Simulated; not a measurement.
How long does HSE06 take for Ba7Ti8BO24?

The system is a supercell of composition Ba7Ti8BO24 with a charge of +1 per cell. A run at the HSE06 level (40 atoms, 1×1×1 shifted k mesh) finished in 88 s, on 7 threads of an Arm Neoverse V2. Every run below took under five minutes.

Cell: 40 atoms, edges of 7.940 Å, angles of 90°, 12.52 Å³ per atom. Single points with forces, populations and analysis of states, run with an electronic-structure code. Settings: a 1×1×1 shifted k mesh; no spin polarisation; symmetry off. Each run used 7 threads of an Arm Neoverse V2.

Method  Basis        Gap (eV)  Largest force (eV/Å)  Wall time
r²SCAN  PAW, 500 eV  2.90      0.271                 17 s
HSE06   PAW, 420 eV  4.07      0.462                 88 s

No ratio is drawn from the two times, since the runs differ in settings.

The HSE06 run was launched with:
    dft run in.yaml --threads 7 --pin off --max-ram 13300MiB --runs-dir r --events-out ev --progress --plain

Each time is the wall time of a single run on a shared host, where other jobs can slow it. The program was a development build of December 2026, and later builds may differ in speed. Gaps lie between the cell's highest filled and lowest empty level on the k mesh. The 1×1×1 mesh is coarse, and a denser one would cost more. The results hold for the settings shown, and need not be converged.
